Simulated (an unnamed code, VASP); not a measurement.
# BaZnCl4: results and run times by method

The system is a crystal of composition BaZnCl4. A relaxation of cell and atoms at the r²SCAN+rVV10 level (6 atoms, 6×6×6 k mesh) needed 21 min in VASP, with 1 MPI rank on an Intel Xeon Platinum 8559C (Emerald Rapids).

Starting cell: 6 atoms, space group F-43m, edges of 5.921 Å, angles of 60°, 24.46 Å³ per atom. Relaxation of cell and atoms, run with VASP 6.6.1. Settings: plane waves to 550 eV with PAW (Ba_sv, Cl, Zn); a 6×6×6 k mesh; no spin polarisation. r²SCAN+rVV10 took 21 min with 1 MPI rank on an Intel Xeon Platinum 8559C (Emerald Rapids). Result: relaxed volume 25.87 Å³/atom, no gap.

The time of r²SCAN+rVV10 includes a first relaxation with PBE, which took 2.9 min.

Starting cell: 6 atoms, space group F-43m, edges of 6.197 Å, angles of 60°, 28.05 Å³ per atom. Relaxation of cell and atoms, run with the unnamed code. Settings: plane waves to 420 eV with PAW; a 4×4×4 k mesh; no spin polarisation. PBEsol result: relaxed volume 24.46 Å³/atom, no gap.

Each step of the r²SCAN+rVV10 run was launched with `mpirun -np 1 vasp_std > vasp.out`.

Each time is the wall time of a single run on a shared host, where other jobs can slow it. The unnamed code was a development build of December 2026. Results belong to these settings; their convergence is not shown here.
